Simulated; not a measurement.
# GeNH2SF at 3 levels of theory: results, times and hardware

GeNH2SF (SMILES [F][Ge-]1[NH2+][S]1) has 6 atoms, and is taken here as neutral and with spin multiplicity 1. A run at the CCSD(T)/def2-TZVP level (159 basis functions) needed 62 s, on 2 threads of an Arm Neoverse V1.

Neighbour distances include: Ge–S 2.38 Å, Ge–F 1.78 Å, Ge–N 2.15 Å, N–S 1.81 Å. Single points, computed with an electronic-structure code. Hardware for each run: 2 threads of an Arm Neoverse V1.

| Method | Basis | Energy (hartree) | Correlation energy (hartree) | HOMO–LUMO gap (eV) | Dipole (D) | Wall time | Notes |
| --- | --- | --- | --- | --- | --- | --- | --- |
| PBE0 | def2-TZVPD (195 functions) | −2630.57410 | – | 5.76 | 3.05 | 7.8 s | also forces |
| CCSD(T) | def2-TZVP (159 functions) | −2628.99281 | −0.91979 | – | – | 62 s | 16 frozen orbitals |

No ratio is drawn from the two times, since the runs differ in settings.

Another geometry was used too. Neighbour distances include: Ge–S 2.29 Å, Ge–F 1.84 Å, Ge–N 2.22 Å, N–S 1.79 Å. Single point, computed with an electronic-structure code. Settings: def2-SVP (88 functions); no search from other starts. r²SCAN-D4 took 1.6 s on 2 threads of an Arm Neoverse V1. Result: energy −2630.42714 hartree.

The CCSD(T)/def2-TZVP run was launched with `dft run input.yaml --threads 2 --pin off --max-ram 4350MiB --events-out events.jsonl --progress --plain --runs-dir runs`.

Each time is the wall time of a single run on a shared host, where other jobs can slow it. The program was a development build of December 2026, and later builds may differ in speed. Unless noted, its times include a search for a lower state from other starts. The results hold for the settings shown, and need not be converged.
